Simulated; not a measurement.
# What PBE and CAM-B3LYP cost for C2H4B

C2H4B has 7 atoms, and is taken here with a charge of +1 and with spin multiplicity 1. A geometry optimisation at the CAM-B3LYP/6-31G level (35 basis functions) finished in 3.2 min, on 1 thread of an Intel Xeon at 2.5 GHz (Skylake/Cascade Lake). Every run below took under five minutes.

Neighbour distances at the start: B–C 1.40 to 1.48 Å, C–H 1.07 to 1.10 Å, B–H 1.17 Å. Geometry optimisation, computed with an electronic-structure code. Settings: 6-31G (35 functions); unrestricted. CAM-B3LYP took 3.2 min on 1 thread of an Intel Xeon at 2.5 GHz (Skylake/Cascade Lake). Result: energy −102.93560 hartree.

⟨S²⟩ of the unrestricted determinant reaches 1.00, against 0.00 for a pure spin state.

Neighbour distances at the start: B–C 1.36 to 1.44 Å, C–H 1.06 to 1.09 Å, B–H 1.15 Å. Geometry optimisation, computed with an electronic-structure code. Settings: def2-SVP (62 functions). PBE-D4 took 15 s on 2 threads of an Arm Neoverse V1. Result: energy −102.86584 hartree.

The CAM-B3LYP/6-31G run was launched with `dft run input.yaml --threads 1 --pin off --max-ram 2048MiB --backend cpu --events-out ev --progress --plain --runs-dir out`.

Each time is the wall time of a single run on a host shared with other jobs, which makes it rough. The program was a development build of December 2026, and later builds may differ in speed. Unless noted, its times include a search for a lower state from other starts. Results belong to these settings; their convergence is not shown here.
